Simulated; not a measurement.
# CH7OSSi: results and run times by method

CH7OSSi (SMILES C[SiH](O)[SH2+]) has 11 atoms, and is taken here with a charge of +1 and with spin multiplicity 3, which need not be its ground state. A run at the PBE0/def2-TZVPD level (229 basis functions) finished in 49 s, on 2 threads of an Arm Neoverse V1. Every run below took under a minute.

Neighbour distances include: Si–S 2.41 Å, Si–O 1.63 Å, Si–C 1.84 Å, S–H 1.36 Å. Single point, computed with an electronic-structure code. Settings: def2-TZVPD (229 functions); unrestricted. PBE0 took 49 s on 2 threads of an Arm Neoverse V1. Result: energy −804.46941 hartree.

Another geometry was used too. Neighbour distances include: Si–S 2.49 Å, Si–O 1.59 Å, Si–C 1.88 Å, S–H 1.33 Å. Single point, computed with an electronic-structure code. Settings: def2-SVP (99 functions); unrestricted; no search from other starts. r²SCAN-D4 took 3.6 s on 2 threads of an Arm Neoverse V1. Result: energy −804.35474 hartree.

The PBE0/def2-TZVPD run was launched with `dft run input.yaml --threads 2 --pin off --max-ram 4350MiB --events-out events.jsonl --progress --plain --runs-dir runs`.

Each time is the wall time of a single run on a host shared with other jobs, which makes it rough. The program was a development build of December 2026, and later builds may differ in speed. Unless noted, its times include a search for a lower state from other starts. The results hold for the settings shown, and need not be converged.
